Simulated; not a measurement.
# The cost of calculations on AsS3

AsS3 has 4 atoms, and is taken here with a charge of +1 and with spin multiplicity 1. A run at the PBE0-D4/def2-TZVP level (159 basis functions) took 2.5 s, on 4 threads of an Arm Neoverse V1, building on an earlier run. Every run below took under ten seconds.

Neighbour distances: As–S 2.03 to 2.57 Å, S–S 2.01 Å. Single points, computed with an electronic-structure code. Settings: def2-TZVP (159 functions); no search from other starts; started from an earlier run. Each one ran with 4 threads of an Arm Neoverse V1.
- PBE-D4: 1.5 s; energy −3429.36407 hartree
- r²SCAN-D4: 3.9 s; energy −3430.08883 hartree, HOMO–LUMO gap 0.04 eV
- PBE0-D4: 2.5 s; energy −3429.48665 hartree, HOMO–LUMO gap 1.49 eV

No ratio to PBE-D4 is drawn for r²SCAN-D4 or PBE0-D4, because of a start from an earlier run.

The PBE0-D4 run was launched with `dft run in.yaml --threads 4 --pin off --events-out ev --progress --plain --max-ram 3916MiB`.

Each time is the wall time of a single run on a host shared with other jobs, which makes it rough. The program was a development build of December 2026, and later builds may differ in speed. The results hold for the settings shown, and need not be converged.
